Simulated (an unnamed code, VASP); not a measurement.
# W9Te2S16: PBEsol and HSE06

The system is a slab of composition W9Te2S16. A run at the HSE06 level (27 atoms, 2×2×1 k mesh) took 47 s in the unnamed code, on one NVIDIA H100 GPU and 5 threads of an AMD EPYC 7R13 (Zen 3).

Cell: 27 atoms, edges of 9.537, 9.525 and 18.000 Å, angles of 90°, 90° and 120°. Single point with forces, populations and analysis of states, computed with the unnamed code. Settings: plane waves to 420 eV with PAW; a 2×2×1 k mesh; no spin polarisation. HSE06 took 47 s on one NVIDIA H100 GPU and 5 threads of an AMD EPYC 7R13 (Zen 3). Result: gap 2.35 eV, largest force 0.133 eV/Å.

The cell is the same as above. Single point with forces and stress, run with VASP 6.6.1. Settings: plane waves to 400 eV with PAW (S, Te, W_sv); a 3×3×1 k mesh; no spin polarisation. PBEsol result: gap 1.84 eV, largest force 0.036 eV/Å.

The HSE06 run was launched with `dft run in.yaml --threads 5 --pin off --max-ram 61750MiB --runs-dir r --events-out ev --progress --plain --backend cuda --devices 0, --max-vram 37GiB`.

Each time is the wall time of a single run on a shared host, where other jobs can slow it. Other jobs may have used the GPU too. The unnamed code was a development build of December 2026, and later builds may differ in speed. Gaps lie between the cell's highest filled and lowest empty level on the k mesh. The results hold for the settings shown, and need not be converged.
